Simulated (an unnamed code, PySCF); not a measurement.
# How long does PBE0 take for C2H12Si4?

C2H12Si4 (SMILES [SiH3]C[SiH]1C[SiH2][SiH2]1) has 18 atoms, and is taken here as neutral and with spin multiplicity 1. An NMR calculation at the PBE0/pcSseg-1 level (190 basis functions) finished in 64 s in PySCF, on 1 thread of an Arm Neoverse N1.

Neighbour distances: Si–Si 2.34 Å, Si–C 1.90 to 1.93 Å, Si–H 1.46 to 1.48 Å, C–H 1.09 Å. Single points, run with the unnamed code. Each one ran with 4 threads of an Arm Neoverse V1.

| Method | Basis | Energy (hartree) | Notes |
| --- | --- | --- | --- |
| r²SCAN-D4 | def2-SVP (160 functions) | −1240.81937 | no search from other starts |
| HF | STO-3G (58 functions) | −1224.26751 |  |

Another geometry was used too. Neighbour distances: Si–Si 2.34 to 2.35 Å, Si–C 1.90 to 1.93 Å, Si–H 1.46 to 1.48 Å, C–H 1.09 Å. NMR calculation with field gradients and fields on a grid, run with PySCF 2.14.0 (with in-house routines). Settings: pcSseg-1 (190 functions); density fitting. PBE0 took 64 s on 1 thread of an Arm Neoverse N1. Result: mean C shielding 191.6 ppm, mean H shielding 28.69 ppm, HOMO–LUMO gap 6.64 eV.

The r²SCAN-D4/def2-SVP run was launched with `dft run input.yaml --threads 4 --pin off --max-ram 7830MiB --events-out events.jsonl --progress --plain --runs-dir runs`.

Times are wall-clock times, each measured once on a host shared with other jobs, which makes it rough. The results hold for the settings shown, and need not be converged.
